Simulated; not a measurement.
What PBEsol and r²SCAN cost for Ti24O47

The system is a supercell of composition Ti24O47 with a charge of +1 per cell. A run at the r²SCAN level (71 atoms, 1×1×1 shifted k mesh) finished in 16 s, on one NVIDIA H100 GPU and 4 threads of an AMD EPYC 7R13 (Zen 3). Every run below took under a minute.

Cell: 71 atoms, edges of 9.183, 9.183 and 8.817 Å, angles of 90°, 10.47 Å³ per atom. Single point with forces, populations and analysis of states, computed with an electronic-structure code. Settings: plane waves to 500 eV with PAW; a 1×1×1 shifted k mesh; spin-polarised; symmetry off. r²SCAN took 16 s on one NVIDIA H100 GPU and 4 threads of an AMD EPYC 7R13 (Zen 3). Result: gap 0.18 eV, largest force 0.196 eV/Å, net moment 1.00 μB.

Starting cell: 71 atoms, edges of 9.183, 9.183 and 8.817 Å, angles of 90°, 10.47 Å³ per atom. Its atoms' positions may differ from those above. Relaxation of the atoms, run with an electronic-structure code. Further output: populations. Settings: plane waves to 420 eV with PAW; a 1×1×1 shifted k mesh; spin-polarised; symmetry off. PBEsol took 28 s on one NVIDIA H100 GPU and 4 threads of an AMD EPYC 7R13 (Zen 3). Result: gap 0.08 eV, net moment 0.99 μB.

The r²SCAN run was launched with:
    dft run in.yaml --threads 4 --pin off --max-ram 38950MiB --runs-dir r --events-out ev --progress --plain --backend cuda --devices 0, --max-vram 37GiB

Each time is the wall time of a single run on a shared host, where other jobs can slow it. Other jobs may have used the GPU too. The program was a development build of December 2026, and later builds may differ in speed. With spin, its times can include a search for a lower state. Gaps lie between the cell's highest filled and lowest empty level on the k mesh. The 1×1×1 mesh is coarse, and a denser one would cost more. Results belong to these settings; their convergence is not shown here.
